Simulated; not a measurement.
# The cost of calculations on WNH2O2F

WNH2O2F has 7 atoms, and is taken here as neutral and with spin multiplicity 3, which need not be its ground state. A run at the CCSD(T)/def2-SVP level (98 basis functions) finished in 90 s, on 2 threads of an Arm Neoverse V1.

Neighbour distances: W–F 1.93 Å, W–O 1.71 to 2.26 Å, W–N 1.78 Å, O–H 0.97 Å. Single points, run with an electronic-structure code. Settings: unrestricted; core potential. Each one ran with 2 threads of an Arm Neoverse V1.
- MP2 (def2-TZVPP, 208 functions; 4 frozen orbitals): 33 s; energy −372.72515 hartree, correlation energy −1.38446 hartree
- CCSD(T) (def2-SVP, 98 functions; 4 frozen orbitals): 90 s; energy −372.00584 hartree, correlation energy −1.08157 hartree

No cost ratio is given, since the runs differ in settings. ⟨S²⟩ of the unrestricted determinant reaches 2.23, against 2.00 for a pure spin state.

The CCSD(T)/def2-SVP run was launched with `dft run input.yaml --threads 2 --pin off --max-ram 5220MiB --events-out events.jsonl --progress --plain --runs-dir runs`.

Each time is the wall time of a single run on a host shared with other jobs, which makes it rough. The program was a development build of December 2026, and later builds may differ in speed. Unless noted, its times include a search for a lower state from other starts. The results hold for the settings shown, and need not be converged.
